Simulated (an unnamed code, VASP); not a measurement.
# How long does HSE06 take for MgF2?

The system is a slab of composition MgF2. A run at the HSE06 level (3 atoms, 9×9×1 k mesh) finished in 38 s in the unnamed code, on one NVIDIA H100 GPU and 2 threads of an AMD EPYC 7R13 (Zen 3).

Cell: 3 atoms, edges of 2.937, 2.937 and 28.416 Å, angles of 90°, 90° and 120°. Single points with forces, stress and bands on a path, computed with the unnamed code. Settings: no spin polarisation.

| Method | Basis | k mesh | Gap (eV) | Largest force (eV/Å) | Wall time | Hardware |
| --- | --- | --- | --- | --- | --- | --- |
| PBE | PAW, 420 eV | 12×12×1 | 6.06 | 0.317 | 5.3 s | 2 threads, AMD EPYC 7R13 (Zen 3) |
| r²SCAN | PAW, 500 eV | 12×12×1 | 6.96 | 0.001 | 8.1 s | 2 threads, AMD EPYC 7R13 (Zen 3) |
| HF | PAW, 420 eV | 9×9×1 | 17.81 | 0.497 | 64 s | 1 × NVIDIA H100 + 2 threads, AMD EPYC 7R13 (Zen 3) |
| HSE06 | PAW, 420 eV | 9×9×1 | 8.27 | 0.073 | 38 s | 1 × NVIDIA H100 + 2 threads, AMD EPYC 7R13 (Zen 3) |
| PBE0 | PAW, 420 eV | 9×9×1 | 9.04 | 0.071 | 48 s | 1 × NVIDIA H100 + 2 threads, AMD EPYC 7R13 (Zen 3) |

No ratio to PBE is drawn for r²SCAN, HSE06 or PBE0, since the runs differ in hardware or settings. A busy host probably lengthened the run of HF.

Another structure of this composition, at the start: 3 atoms, edges of 2.985, 2.985 and 28.416 Å, angles of 90°, 90° and 120°. Relaxations of the atoms and part of the cell, run with the unnamed code. Further output: fields on a grid. Settings: a 12×12×1 k mesh; no spin polarisation. Hardware for each run: one NVIDIA H100 GPU and 2 threads of an AMD EPYC 7R13 (Zen 3).

| Method | Basis | Gap (eV) | Wall time |
| --- | --- | --- | --- |
| LDA | PAW, 420 eV | 6.07 | 16 s |
| r²SCAN | PAW, 500 eV | 6.96 | 18 s |

No ratio is drawn from the two times, since the runs differ in settings. A busy host probably lengthened the runs of LDA and r²SCAN.

Cell: 3 atoms, edges of 2.937, 2.937 and 28.416 Å, angles of 90°, 90° and 120°. Single points with forces and stress, run with VASP 6.6.1. Settings: no spin polarisation. Each run used 1 MPI rank on an AMD EPYC (Zen 3).

| Method | Basis | k mesh | Gap (eV) | Largest force (eV/Å) |
| --- | --- | --- | --- | --- |
| PBE | PAW (F, Mg), 520 eV | 12×12×1 | 6.00 | 0.280 |
| r²SCAN | PAW (F, Mg), 580 eV | 12×12×1 | 6.90 | 0.071 |
| r²SCAN0 | PAW (F, Mg), 580 eV | 9×9×1 | 9.56 | 0.297 |

r²SCAN and r²SCAN0 include a first step with PBE.

The starting cell is the same as just above. Relaxation of the atoms and part of the cell, run with the unnamed code. Settings: plane waves to 420 eV with PAW; a 6×6×1 k mesh; no spin polarisation. HSE06 took 2.0 min on one NVIDIA H100 GPU and 2 threads of an AMD EPYC 7R13 (Zen 3). Result: gap 8.21 eV.

Each step of the r²SCAN0 run was launched with `mpirun -np 1 vasp_std > vasp.out`.

Each time is the wall time of a single run on a host shared with other jobs, which makes it rough. Other jobs may have used the GPU too. The times of the unnamed code are those of a development build of December 2026. Gaps lie between the cell's highest filled and lowest empty level on the k mesh. The results hold for the settings shown, and need not be converged.
